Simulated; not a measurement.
# CH6FGaSi: results and run times by method

CH6FGaSi (SMILES F[CH]([SiH3])[GaH2]) has 10 atoms, and is taken here as neutral and with spin multiplicity 1. A run at the CCSD(T)/def2-TZVPP level (236 basis functions) needed 9.5 min, on 2 threads of an Arm Neoverse V1. Every run below took under ten minutes.

Neighbour distances include: Ga–C 1.99 Å, Si–C 1.89 Å, C–F 1.41 Å, Ga–H 1.56 to 1.57 Å. Single points, computed with an electronic-structure code. Each one ran with 2 threads of an Arm Neoverse V1.

| Method | Basis | Energy (hartree) | Correlation energy (hartree) | HOMO–LUMO gap (eV) | Dipole (D) | Wall time | Notes |
| --- | --- | --- | --- | --- | --- | --- | --- |
| LDA | def2-TZVPP (236 functions) | −2350.69410 | – | 3.64 | – | 2.1 s |  |
| BLYP-D4 | def2-TZVPP (236 functions) | −2355.97495 | – | 3.71 | – | 3.6 s |  |
| B97M-V | def2-TZVPP (236 functions) | −2355.45150 | – | 4.19 | – | 17 s |  |
| r²SCAN-D4 | def2-TZVPP (236 functions) | −2355.82404 | – | 4.30 | 1.29 | 9.5 s | also forces |
| HSE06-D4 | def2-TZVPP (236 functions) | −2355.39508 | – | 5.10 | – | 7.0 s |  |
| LC-ωPBE | def2-TZVPP (236 functions) | −2355.51194 | – | 10.61 | – | 4.8 s |  |
| PBE0-D4 | def2-TZVPP (236 functions) | −2355.40963 | – | 5.87 | – | 6.5 s |  |
| PBE-QIDH | def2-TZVPP (236 functions) | −2354.96292 | – | – | – | 10 s | 16 frozen orbitals |
| MP2 | def2-QZVPP (453 functions) | −2354.13578 | −1.07292 | – | – | 42 s | 16 frozen orbitals |
| RPA@PBE | def2-TZVPP (236 functions) | −2354.23027 | −1.29672 | – | – | 9.5 s | 16 frozen orbitals |
| CCSD(T) | def2-TZVPP (236 functions) | −2353.85268 | −0.84582 | – | – | 9.5 min | 16 frozen orbitals |

At the same numerical settings on the same kind of machine, PBE-QIDH/def2-TZVPP took about 4.7 times as long as LDA/def2-TZVPP, RPA@PBE/def2-TZVPP about 4.5 times and CCSD(T)/def2-TZVPP about 270 times. No ratio to LDA/def2-TZVPP is drawn for r²SCAN-D4/def2-TZVPP or MP2/def2-QZVPP, since the runs differ in settings.

The CCSD(T)/def2-TZVPP run was launched with `dft run in.yaml --threads 2 --pin off --events-out ev --progress --plain --max-ram 4352MiB`.

Each time is the wall time of a single run on a host shared with other jobs, which makes it rough. The program was a development build of December 2026, and later builds may differ in speed. Unless noted, its times include a search for a lower state from other starts. Results belong to these settings; their convergence is not shown here.
